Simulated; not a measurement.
# The cost of calculations on CaCeV2O8

The system is a crystal of composition CaCeV2O8. A relaxation of cell and atoms at the r²SCAN level (12 atoms, 4×4×4 k mesh) finished in 32 s, on 8 threads of an Arm Neoverse V1. Every run below took under a minute.

Starting cell: 12 atoms, space group I-4m2, edges of 6.100 Å, angles of 106.2°, 106.2° and 116.1°, 14.41 Å³ per atom. Relaxations of cell and atoms, run with an electronic-structure code. Settings: a 4×4×4 k mesh; no spin polarisation.

| Method | Basis | Relaxed volume (Å³/atom) | Gap (eV) | Wall time | Hardware | Notes |
| --- | --- | --- | --- | --- | --- | --- |
| PBE+U | PAW, 420 eV | 14.09 | 1.99 | 12 s | 8 threads, Arm Neoverse V2 | U = 7 eV on Ce, 3.25 eV on V |
| PBEsol+U | PAW, 420 eV | 13.57 | 2.07 | 10 s | 8 threads, AMD EPYC 9R45 (Zen 5) | U = 5 eV on Ce, 3.25 eV on V |
| r²SCAN | PAW, 500 eV | 13.71 | 1.95 | 32 s | 8 threads, Arm Neoverse V1 |  |

No ratio to PBE+U is drawn for r²SCAN, since the runs differ in hardware and settings.

The r²SCAN run was launched with `dft run input.yaml --threads 8 --pin off --max-ram 16384MiB --backend cpu --events-out ev --progress --plain --runs-dir out`.

Times are wall-clock times, each measured once on a host shared with other jobs, which makes it rough. The times of the program are those of a development build of December 2026. Gaps are read on the k mesh, which can miss the band edges. Results belong to these settings; their convergence is not shown here.
